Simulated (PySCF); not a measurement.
# What ωB97X and PBE0 cost for C3H3F2Se

C3H3F2Se (SMILES FC=C(F)C[Se-]) has 9 atoms, and is taken here with a charge of −1 and with spin multiplicity 1. An NMR calculation at the PBE0/pcSseg-1 level (141 basis functions) took 22 s in PySCF, on 1 thread of an Arm Neoverse N1.

Neighbour distances: C–Se 1.94 Å, C–F 1.36 to 1.37 Å, C–C 1.32 to 1.48 Å, C–H 1.07 to 1.09 Å. NMR calculations with field gradients, computed with PySCF 2.14.0 (with in-house routines). Settings: density fitting. Each one ran with 1 thread of an Arm Neoverse N1.

| Method | Basis | Mean C shielding (ppm) | Mean H shielding (ppm) | HOMO–LUMO gap (eV) | Wall time | Notes |
| --- | --- | --- | --- | --- | --- | --- |
| PBE0 | pcSseg-1 (141 functions) | 72.8 | 26.66 | 4.92 | 22 s | also a triplet excitation |
| ωB97X | 3-21G (73 functions) | 113.7 | 29.50 | 9.42 | 11 s |  |

No cost ratio is given, since the runs differ in settings.

Times are wall-clock times, each measured once on a shared host, where other jobs can slow it. The results hold for the settings shown, and need not be converged.
